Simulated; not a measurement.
Timings for C5H12B2: HF and r²SCAN

C5H12B2 (SMILES BCBC1CCC1) has 19 atoms, and is taken here as neutral and with spin multiplicity 1. A run at the r²SCAN-D4/def2-SVP level (158 basis functions) finished in 2.1 s, on 4 threads of an Arm Neoverse V1. Every run below took under ten seconds.

Neighbour distances: C–C 1.53 to 1.55 Å, B–C 1.56 to 1.58 Å, C–H 1.09 to 1.10 Å, B–H 1.17 Å. Single points, computed with an electronic-structure code. Hardware for each run: 4 threads of an Arm Neoverse V1.

Method     Basis                     Energy (hartree)  Wall time  Notes
r²SCAN-D4  def2-SVP (158 functions)  −247.04755        2.1 s      no search from other starts
HF         STO-3G (47 functions)     −242.75404        0.22 s

No cost ratio is given, since the runs differ in settings.

The r²SCAN-D4/def2-SVP run was launched with:
    dft run input.yaml --threads 4 --pin off --max-ram 7830MiB --events-out events.jsonl --progress --plain --runs-dir runs

Times are wall-clock times, each measured once on a shared host, where other jobs can slow it. The times of the program are those of a development build of December 2026. Unless noted, its times include a search for a lower state from other starts. Results belong to these settings; their convergence is not shown here.
